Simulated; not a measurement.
# How long does CCSD(T) take for C2H8BFSi?

C2H8BFSi (SMILES BC[SiH](C)F) has 13 atoms, and is taken here as neutral and with spin multiplicity 1. A run at the CCSD(T)/def2-TZVPP level (278 basis functions) took 4.1 min, on 4 threads of an Arm Neoverse V1. Every run below took under five minutes.

Neighbour distances include: Si–F 1.61 Å, Si–C 1.85 to 1.88 Å, B–C 1.53 Å, Si–H 1.48 Å. Single points, run with an electronic-structure code. Each run used 4 threads of an Arm Neoverse V1.

| Method | Basis | Energy (hartree) | Correlation energy (hartree) | HOMO–LUMO gap (eV) | Dipole (D) | Wall time | Notes |
| --- | --- | --- | --- | --- | --- | --- | --- |
| PBE-D4 | def2-TZVPP (278 functions) | −494.96833 | – | 5.18 | 0.82 | 3.0 s | also forces |
| r²SCAN-D4 | def2-TZVPP (278 functions) | −495.24085 | – | 5.84 | 0.86 | 6.0 s | also forces |
| B3LYP-D4 | def2-TZVPP (278 functions) | −495.42611 | – | 7.02 | 0.90 | 7.0 s | also forces |
| PBE0-D4 | def2-TZVPP (278 functions) | −495.02472 | – | 7.47 | – | 4.2 s |  |
| ωB97X-V | def2-TZVPP (278 functions) | −495.27021 | – | 12.00 | – | 10 s |  |
| B2PLYP | def2-TZVPP (278 functions) | −495.09652 | – | – | – | 7.5 s | 9 frozen orbitals |
| MP2 | def2-QZVPP (538 functions) | −494.53185 | −0.88973 | – | – | 41 s | 9 frozen orbitals |
| CCSD(T) | def2-TZVPP (278 functions) | −494.53188 | −0.90898 | – | – | 4.1 min | 9 frozen orbitals |

At the same numerical settings on the same kind of machine, r²SCAN-D4/def2-TZVPP took about 2.0 times as long as PBE-D4/def2-TZVPP, and B3LYP-D4/def2-TZVPP about 2.4 times. No ratio to PBE-D4/def2-TZVPP is drawn for the other higher levels, since the runs differ in settings.

The CCSD(T)/def2-TZVPP run was launched with `dft run in.yaml --threads 4 --pin off --events-out ev --progress --plain --max-ram 10444MiB`.

Times are wall-clock times, each measured once on a host shared with other jobs, which makes it rough. The program was a development build of December 2026, and later builds may differ in speed. Unless noted, its times include a search for a lower state from other starts. The results hold for the settings shown, and need not be converged.
